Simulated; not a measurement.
# How long does HSE06 take for B32N31Br?

The system is a supercell of composition B32N31Br with a charge of +2 per cell. A run at the HSE06 level (64 atoms, 1×1×1 shifted k mesh) needed 50 s, on 7 threads of an Arm Neoverse V2. Every run below took under a minute.

Cell: 64 atoms, edges of 7.212 Å, angles of 90°, 5.86 Å³ per atom. Single points with forces, populations and analysis of states, run with an electronic-structure code. Settings: a 1×1×1 shifted k mesh; no spin polarisation; symmetry off.
- LDA (plane waves to 420 eV with PAW): 5.3 s on one NVIDIA H100 GPU and 2 threads of an AMD EPYC 7R13 (Zen 3); gap 4.95 eV, largest force 0.085 eV/Å
- PBE (plane waves to 420 eV with PAW): 2.4 s on one NVIDIA H100 GPU and 2 threads of an AMD EPYC 7R13 (Zen 3); gap 5.06 eV, largest force 0.038 eV/Å
- r²SCAN (plane waves to 500 eV with PAW): 12 s on 7 threads of an Arm Neoverse V2; gap 5.66 eV, largest force 0.130 eV/Å
- HSE06 (plane waves to 420 eV with PAW): 50 s on 7 threads of an Arm Neoverse V2; gap 6.51 eV, largest force 0.115 eV/Å
- PBE0 (plane waves to 420 eV with PAW): 12 s on one NVIDIA H100 GPU and 2 threads of an AMD EPYC 7R13 (Zen 3); gap 7.29 eV, largest force 0.118 eV/Å

No ratio to PBE is drawn for r²SCAN, HSE06 or PBE0, because of different hardware or settings or a GPU on a shared host. The gap is 1.45 eV wider with HSE06 than with PBE. A busy host probably lengthened the run of LDA.

The HSE06 run was launched with `dft run in.yaml --threads 7 --pin off --max-ram 13300MiB --runs-dir r --events-out ev --progress --plain`.

Times are wall-clock times, each measured once on a shared host, where other jobs can slow it. Other jobs may have used the GPU too. The program was a development build of December 2026, and later builds may differ in speed. Gaps lie between the cell's highest filled and lowest empty level on the k mesh. The 1×1×1 mesh is coarse, and a denser one would cost more. The results hold for the settings shown, and need not be converged.
